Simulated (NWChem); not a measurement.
# Timings for C3H4Cl: HF and B3LYP

C3H4Cl (SMILES C=[C]CCl) has 8 atoms, and is taken here as neutral and with spin multiplicity 2. A run at the B3LYP/6-31G* level took 47 s in NWChem, on 1 thread of an Intel Xeon 6975P-C (Granite Rapids). Every run below took under a minute.

Neighbour distances: C–Cl 1.97 Å, C–C 1.29 to 1.38 Å, C–H 1.08 to 1.09 Å. Single points with forces, computed with NWChem 7.3.0. Settings: unrestricted. Each one ran with 1 thread of an Intel Xeon 6975P-C (Granite Rapids).

| Method | Basis | Energy (hartree) | Dipole (D) | Wall time | Notes |
| --- | --- | --- | --- | --- | --- |
| HF | 3-21G (48 functions) | −572.49973 | 2.81 | 3.9 s |  |
| B3LYP | 6-31G* | −576.81949 | – | 47 s | Cartesian functions |

No ratio is drawn from the two times, since the runs differ in settings. ⟨S²⟩ of the unrestricted determinant reaches 0.96, against 0.75 for a pure spin state.

The B3LYP/6-31G* run was launched with `nwchem work.nw > work.out`.

Each time is the wall time of a single run on a shared host, where other jobs can slow it. The results hold for the settings shown, and need not be converged.
